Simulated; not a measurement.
# The cost of calculations on MgSi2NH6Cl

MgSi2NH6Cl has 11 atoms, and is taken here as neutral and with spin multiplicity 1. A geometry optimisation at the PBE0-D4/def2-TZVP level (210 basis functions) finished in 27 s, on 4 threads of an Arm Neoverse V2.

Neighbour distances at the start include: Mg–Cl 2.20 Å, Mg–Si 3.15 Å, Si–N 1.75 Å, Mg–N 1.93 Å. Geometry optimisation, run with an electronic-structure code. Settings: def2-TZVP (210 functions). PBE0-D4 took 27 s on 4 threads of an Arm Neoverse V2. Result: energy −1297.25680 hartree, dipole 1.04 D.

Neighbour distances at the start include: Mg–Cl 2.38 Å, Mg–Si 3.04 Å, Si–N 1.76 to 1.77 Å, Mg–N 2.08 Å. Geometry optimisation, run with an electronic-structure code. Settings: def2-SVP (116 functions). PBE-D4 took 16 s on 4 threads of an Arm Neoverse V2. Result: energy −1296.62875 hartree, dipole 0.86 D.

The PBE0-D4/def2-TZVP run was launched with `dft run in.yaml --threads 4 --pin off --events-out ev --progress --plain --max-ram 10444MiB`.

Times are wall-clock times, each measured once on a host shared with other jobs, which makes it rough. The program was a development build of December 2026, and later builds may differ in speed. Unless noted, its times include a search for a lower state from other starts. The results hold for the settings shown, and need not be converged.
